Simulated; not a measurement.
# What HF and r²SCAN cost for C2H3LiMg

C2H3LiMg has 7 atoms, and is taken here as neutral and with spin multiplicity 1. A run at the r²SCAN-D4/def2-SVP level (70 basis functions) finished in 4.8 s, on 1 thread of an AMD EPYC (Zen 3).

Neighbour distances include: Mg–C 2.43 Å, Li–Mg 2.61 Å, C–C 1.24 Å, Li–C 2.35 Å. Single points, computed with an electronic-structure code. Hardware for each run: 1 thread of an AMD EPYC (Zen 3).

| Method | Basis | Energy (hartree) | Wall time | Notes |
| --- | --- | --- | --- | --- |
| r²SCAN-D4 | def2-SVP (70 functions) | −285.23178 | 4.8 s | no search from other starts |
| HF | STO-3G (27 functions) | −280.81959 | 0.74 s |  |

No cost ratio is given, since the runs differ in settings.

The r²SCAN-D4/def2-SVP run was launched with `dft run input.yaml --threads 1 --pin off --max-ram 2610MiB --events-out events.jsonl --progress --plain --runs-dir runs`.

Times are wall-clock times, each measured once on a shared host, where other jobs can slow it. The times of the program are those of a development build of December 2026. Unless noted, its times include a search for a lower state from other starts. The results hold for the settings shown, and need not be converged.
